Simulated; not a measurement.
# Ga36BN34: results and run times by method

The system is a supercell of composition Ga36BN34 with a charge of +1 per cell. A run at the HSE06 level (71 atoms, 1×1×1 shifted k mesh) finished in 54 s, on one NVIDIA H100 GPU and 4 threads of an AMD EPYC 7R13 (Zen 3), building on an earlier run. Every run below took under a minute.

Cell: 71 atoms, edges of 9.656, 9.656 and 10.487 Å, angles of 90°, 90° and 120°, 11.93 Å³ per atom. Single points with forces, computed with an electronic-structure code. Settings: spin-polarised; total moment held. Each one ran with one NVIDIA H100 GPU and 4 threads of an AMD EPYC 7R13 (Zen 3).

| Method | Basis | k mesh | Gap (eV) | Largest force (eV/Å) | Net moment (μB) | Wall time | Notes |
| --- | --- | --- | --- | --- | --- | --- | --- |
| PBE | PAW (an earlier set), 420 eV | 2×2×2 shifted | 0.38 | 0.252 | 2.00 | 17 s | started from an earlier run; also populations, field gradients and analysis of states |
| r²SCAN | PAW (an earlier set), 500 eV | 2×2×2 shifted | 0.69 | 0.373 | 2.00 | 7.0 s |  |
| HSE06 | PAW (an earlier set), 420 eV | 1×1×1 shifted | 1.29 | 0.508 | 2.00 | 54 s | started from an earlier run; also populations, field gradients and analysis of states |

No ratio to PBE is drawn for r²SCAN or HSE06, since the runs differ in settings. At one k point in this cell, the results of HSE06 may be off.

Each time is the wall time of a single run on a host shared with other jobs, which makes it rough. Other jobs may have used the GPU too. The times of the program are those of a development build of December 2026. With spin, its times can include a search for a lower state. Gaps lie between the cell's highest filled and lowest empty level on the k mesh. The 1×1×1 mesh is coarse, and a denser one would cost more. The results hold for the settings shown, and need not be converged.
